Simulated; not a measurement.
# Timings for AlGePH: PBE, CCSDT(Q) and more

AlGePH has 4 atoms, and is taken here as neutral and with spin multiplicity 6, which need not be its ground state. A run at the CCSDT(Q)/cc-pVDZ level (68 basis functions) took 2.0 min, on 1 thread of an Arm Neoverse V1.

Neighbour distances: Ge–P 2.55 Å, Al–Ge 2.51 Å, Al–P 2.30 Å, Al–H 1.58 Å. Single points, run with an electronic-structure code. Each run used 1 thread of an Arm Neoverse V1.

| Method | Basis | Energy (hartree) | Correlation energy (hartree) | Wall time | Notes |
| --- | --- | --- | --- | --- | --- |
| PBE | cc-pVDZ (68 functions) | −2660.54759 | – | 18 s | unrestricted |
| r²SCAN | cc-pVDZ (68 functions) | −2661.09178 | – | 39 s | unrestricted |
| HF | cc-pVDZ (68 functions) | −2658.42389 | – | 10 s | unrestricted |
| B3LYP | cc-pVDZ (68 functions) | −2661.22845 | – | 18 s | unrestricted |
| PBE0 | cc-pVDZ (68 functions) | −2660.65319 | – | 18 s | unrestricted |
| ωB97M-V | cc-pVDZ (68 functions) | −2660.99185 | – | 75 s | unrestricted |
| B2PLYP | cc-pVDZ (68 functions) | −2660.47558 | – | 17 s | 24 frozen orbitals; unrestricted |
| RPA@PBE | cc-pVDZ (68 functions) | −2658.77758 | −0.38828 | 31 s | 24 frozen orbitals; unrestricted |
| SC-NEVPT2(13,11) | cc-pVDZ (68 functions) | −2658.61177 | – | 36 s | frozen core; restricted open-shell |
| CCSD(T) | cc-pVDZ (68 functions) | −2658.66354 | −0.23965 | 46 s | 24 frozen orbitals; unrestricted |
| CCSDT | STO-3G (37 functions) | −2628.08219 | −0.07845 | 12 s | 24 frozen orbitals; restricted open-shell; also forces |
| CCSDT(Q) | cc-pVDZ (68 functions) | −2658.66619 | −0.24230 | 2.0 min | 24 frozen orbitals; unrestricted |

No ratio to PBE/cc-pVDZ is drawn for the higher levels, because of different settings or searches for a lower state. CCSDT(Q)/cc-pVDZ lies 2.65 millihartree below CCSD(T)/cc-pVDZ. The T1 diagnostic reaches 0.047, so coupled cluster is less dependable here than usual.

The CCSDT(Q)/cc-pVDZ run was launched with `dft run in.yaml --threads 1 --pin off --events-out ev --progress --plain --max-ram 2393MiB`.

Times are wall-clock times, each measured once on a host shared with other jobs, which makes it rough. The program was a development build of December 2026, and later builds may differ in speed. Unless noted, its times include a search for a lower state from other starts. The results hold for the settings shown, and need not be converged.
